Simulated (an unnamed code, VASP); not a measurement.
# Ba2Cu3O4Br2: PBE and r²SCAN

The system is a crystal of composition Ba2Cu3O4Br2. A relaxation of cell and atoms at the r²SCAN level (11 atoms, 6×6×6 k mesh) took 39 s in the unnamed code, on 4 threads of an AMD EPYC 9R45 (Zen 5).

Starting cell: 11 atoms, space group I4/mmm, edges of 8.267 Å, angles of 140.8°, 140.8° and 56.6°, 20.31 Å³ per atom. Relaxation of cell and atoms, computed with the unnamed code. Settings: plane waves to 500 eV with PAW (an earlier set); a 6×6×6 k mesh; no spin polarisation. r²SCAN took 39 s on 4 threads of an AMD EPYC 9R45 (Zen 5). Result: relaxed volume 20.78 Å³/atom, no gap.

Another cell: 11 atoms, space group I4/mmm, edges of 8.270 Å, angles of 140.8°, 140.8° and 56.6°, 20.33 Å³ per atom. Single point with forces and stress, computed with VASP 6.6.1. Settings: plane waves to 520 eV with PAW (Ba_sv, Br, Cu, O); a 5×5×5 k mesh; no spin polarisation; PBE. Result: no gap, pressure 2.5 GPa, largest force 0.562 eV/Å.

The forces show that the atoms are well away from equilibrium.

The r²SCAN run was launched with `dft run input.yaml --threads 4 --pin off --max-ram 10240MiB --backend cpu --events-out ev --progress --plain --runs-dir out`.

Times are wall-clock times, each measured once on a shared host, where other jobs can slow it. The unnamed code was a development build of December 2026, and later builds may differ in speed. Results belong to these settings; their convergence is not shown here.
